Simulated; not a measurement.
# The cost of calculations on Ti2B

The system is a crystal of composition Ti2B. A relaxation of cell and atoms at the r²SCAN level (6 atoms, 10×10×10 k mesh) finished in 2.5 min, on 1 thread of an Arm Neoverse V1. Every run below took under five minutes.

Starting cell: 6 atoms, space group I4/mcm, edges of 4.649 Å, angles of 105°, 105° and 118.8°, 12.64 Å³ per atom. Relaxations of cell and atoms, run with an electronic-structure code. Settings: a 10×10×10 k mesh; no spin polarisation.

| Method | Basis | Relaxed volume (Å³/atom) | Gap (eV) | Wall time | Hardware | Notes |
| --- | --- | --- | --- | --- | --- | --- |
| PBE | PAW, 420 eV | 12.70 | none | 59 s | 1 thread, Arm Neoverse V2 | also fields on a grid |
| r²SCAN | PAW, 500 eV | 12.63 | none | 2.5 min | 1 thread, Arm Neoverse V1 |  |

No cost ratio is given, since the runs differ in hardware and settings.

The r²SCAN run was launched with `dft run input.yaml --threads 1 --pin off --max-ram 3072MiB --backend cpu --events-out ev --progress --plain --runs-dir out`.

Each time is the wall time of a single run on a shared host, where other jobs can slow it. The program was a development build of December 2026, and later builds may differ in speed. The results hold for the settings shown, and need not be converged.
